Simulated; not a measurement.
# InBO3: results and run times by method

The system is a crystal of composition InBO3. A relaxation of cell and atoms at the r²SCAN level (10 atoms, 6×6×6 k mesh) finished in 86 s, on 1 thread of an Arm Neoverse V2. Every run below took under five minutes.

Starting cell: 10 atoms, space group R-3c, edges of 5.959 Å, angles of 48.5°, 10.87 Å³ per atom. Relaxations of cell and atoms, run with an electronic-structure code. Settings: a 6×6×6 k mesh; no spin polarisation. Each run used 1 thread of an Arm Neoverse V2.
- PBE-D3(BJ) (plane waves to 420 eV with PAW): 57 s; relaxed volume 10.72 Å³/atom, gap 2.77 eV
- r²SCAN (plane waves to 500 eV with PAW): 86 s; relaxed volume 10.49 Å³/atom, gap 3.58 eV

No cost ratio is given, since the runs differ in settings.

The r²SCAN run was launched with `dft run input.yaml --threads 1 --pin off --max-ram 2560MiB --backend cpu --events-out ev --progress --plain --runs-dir out`.

Times are wall-clock times, each measured once on a shared host, where other jobs can slow it. The program was a development build of December 2026, and later builds may differ in speed. Gaps are read on the k mesh, which can miss the band edges. Results belong to these settings; their convergence is not shown here.
